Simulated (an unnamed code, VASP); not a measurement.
# What PBE and PBE0 cost for SnGe30

The system is a supercell of composition SnGe30 with a charge of −1 per cell. A run at the PBE0 level (31 atoms, 1×1×1 k mesh) needed 39 min in VASP, with 4 MPI ranks on an Intel Xeon Platinum 8375C (Ice Lake).

Cell: 31 atoms, edges of 9.824 Å, angles of 109.5°, 23.55 Å³ per atom. Single points with forces, run with the unnamed code. Settings: spin-polarised; total moment held. Each run used one NVIDIA H100 GPU and 2 threads of an AMD EPYC 7R13 (Zen 3).

| Method | Basis | k mesh | Gap (eV) | Largest force (eV/Å) | Net moment (μB) |
| --- | --- | --- | --- | --- | --- |
| PBE | PAW (an earlier set), 420 eV | 2×2×2 shifted | none | 0.214 | 1.00 |
| r²SCAN | PAW (an earlier set), 500 eV | 1×1×1 shifted | 0.14 | 0.261 | 1.00 |

Cell: 31 atoms, edges of 9.824 Å, angles of 109.5°, 23.55 Å³ per atom. Its atoms' positions may differ from those above. Single points with forces, stress and populations, computed with VASP 6.6.1. Settings: plane waves to 410 eV with PAW (Ge_d, Sn_d); a 1×1×1 k mesh; spin-polarised; total moment held.

| Method | Largest force (eV/Å) | Net moment (μB) | Wall time | Hardware | Notes |
| --- | --- | --- | --- | --- | --- |
| PBE | 0.013 | 1.00 | 7.8 min | 1 MPI rank, AMD EPYC (Zen 5) | also fields on a grid |
| PBE0 | 0.192 | 1.00 | 39 min | 4 MPI ranks, Intel Xeon Platinum 8375C (Ice Lake) | PRECFOCK = Fast |

No cost ratio is given, since the runs differ in hardware and settings. The time of PBE0 includes a first step with PBE, which took 6.7 min.

Each step of the PBE0 run was launched with `mpirun -np 4 vasp_gam > vasp.out`.

Times are wall-clock times, each measured once on a shared host, where other jobs can slow it. Gaps lie between the cell's highest filled and lowest empty level on the k mesh. The 1×1×1 mesh is coarse, and a denser one would cost more. The results hold for the settings shown, and need not be converged.
